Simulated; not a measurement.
# The cost of calculations on Ga16NO23

The system is a supercell of composition Ga16NO23. A run at the HSE06 level (40 atoms, 1×1×1 shifted k mesh) needed 59 s, on 8 threads of an AMD EPYC 9R45 (Zen 5), building on an earlier run.

Cell: 40 atoms, edges of 5.399, 10.798 and 10.798 Å, angles of 55.9°, 10.06 Å³ per atom. Single points with forces, computed with an electronic-structure code. Settings: a 1×1×1 shifted k mesh; spin-polarised; total moment held. Each one ran with 8 threads of an AMD EPYC 9R45 (Zen 5).
- PBE (plane waves to 550 eV with PAW (an earlier set)): 4.0 s; gap 0.94 eV, largest force 0.031 eV/Å, net moment 1.00 μB
- r²SCAN (plane waves to 500 eV with PAW (an earlier set)): 5.8 s; gap 1.67 eV, largest force 0.218 eV/Å, net moment 1.00 μB
- HSE06 (plane waves to 420 eV with PAW (an earlier set); started from an earlier run; also populations, field gradients and analysis of states): 59 s; gap 2.80 eV, largest force 0.328 eV/Å, net moment 1.00 μB

No ratio to PBE is drawn for r²SCAN or HSE06, since the runs differ in settings. At one k point in this cell, the results of HSE06 may be off.

The HSE06 run was launched with `dft run input.yaml --threads 8 --pin off --max-ram 18841MiB --backend cpu --events-out ev --progress --plain --runs-dir out`.

Each time is the wall time of a single run on a host shared with other jobs, which makes it rough. The program was a development build of December 2026, and later builds may differ in speed. With spin, its times can include a search for a lower state. Gaps lie between the cell's highest filled and lowest empty level on the k mesh. The 1×1×1 mesh is coarse, and a denser one would cost more. Results belong to these settings; their convergence is not shown here.
